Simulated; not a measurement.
Timings for AlNHOCl: r²SCAN, CCSD(T) and more

AlNHOCl (SMILES [Cl][Al]1[NH][O]1) has 5 atoms, and is taken here as neutral and with spin multiplicity 1. A run at the CCSD(T)/def2-TZVPP level (160 basis functions) needed 38 s, on 1 thread of an Arm Neoverse V2. Every run below took under a minute.

Neighbour distances include: Al–Cl 2.06 Å, Al–O 1.70 Å, Al–N 1.78 Å, N–O 1.60 Å. Single points, computed with an electronic-structure code. Hardware for each run: 1 thread of an Arm Neoverse V2.

Method   Basis                       Energy (hartree)  Correlation energy (hartree)  HOMO–LUMO gap (eV)  Dipole (D)  Wall time  Notes
PBE0     def2-TZVPD (175 functions)  −832.88719        –                             4.78                3.07        5.4 s      also forces
CCSD(T)  def2-TZVPP (160 functions)  −832.14302        −0.75588                      –                   –           38 s       12 frozen orbitals

No ratio is drawn from the two times, since the runs differ in settings.

Another geometry was used too. Neighbour distances include: Al–Cl 2.00 Å, Al–O 1.67 Å, Al–N 1.75 Å, N–O 1.58 Å. Single point, computed with an electronic-structure code. Settings: def2-SVP (69 functions); no search from other starts. r²SCAN-D4 took 1.5 s on 1 thread of an Arm Neoverse V2. Result: energy −832.75937 hartree, HOMO–LUMO gap 2.78 eV.

The CCSD(T)/def2-TZVPP run was launched with:
    dft run input.yaml --threads 1 --pin off --max-ram 2610MiB --events-out events.jsonl --progress --plain --runs-dir runs

Times are wall-clock times, each measured once on a host shared with other jobs, which makes it rough. The times of the program are those of a development build of December 2026. Unless noted, its times include a search for a lower state from other starts. The results hold for the settings shown, and need not be converged.
